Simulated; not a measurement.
AlBAsH5 at 6 levels of theory: results, times and hardware

AlBAsH5 (SMILES [BH2][AlH][AsH2]) has 8 atoms, and is taken here as neutral and with spin multiplicity 1. A run at the CCSD(T)/def2-TZVPP level (191 basis functions) needed 5.6 min, on 4 threads of an Arm Neoverse N1. Every run below took under ten minutes.

Neighbour distances include: Al–As 2.46 Å, Al–B 2.05 Å, As–H 1.56 to 1.61 Å, Al–H 1.63 Å. The geometry need not be a minimum. Single points with forces, run with an electronic-structure code. Settings: def2-TZVPP (191 functions). Each run used 4 threads of an Arm Neoverse N1.

Method     Energy (hartree)  Correlation energy (hartree)  Dipole (D)  Wall time  Notes
PBE-D4     −2505.58359       –                             0.85        2.5 s
r²SCAN-D4  −2506.04908       –                             0.97        4.8 s
B3LYP-D4   −2506.19474       –                             0.81        4.2 s
HSE06-D4   −2505.67634       –                             0.93        4.6 s
ωB97M-V    −2505.93441       –                             0.86        12 s
CCSD(T)    −2504.18280       −0.51505                      –           5.6 min    15 frozen orbitals

With matching settings and hardware, r²SCAN-D4 took about 1.9 times as long as PBE-D4, ωB97M-V about 4.8 times and CCSD(T) about 130 times.

The CCSD(T) run was launched with:
    dft run in.yaml --threads 4 --pin off --events-out ev --progress --plain --max-ram 5222MiB

Each time is the wall time of a single run on a shared host, where other jobs can slow it. The program was a development build of December 2026, and later builds may differ in speed. Unless noted, its times include a search for a lower state from other starts. Results belong to these settings; their convergence is not shown here.
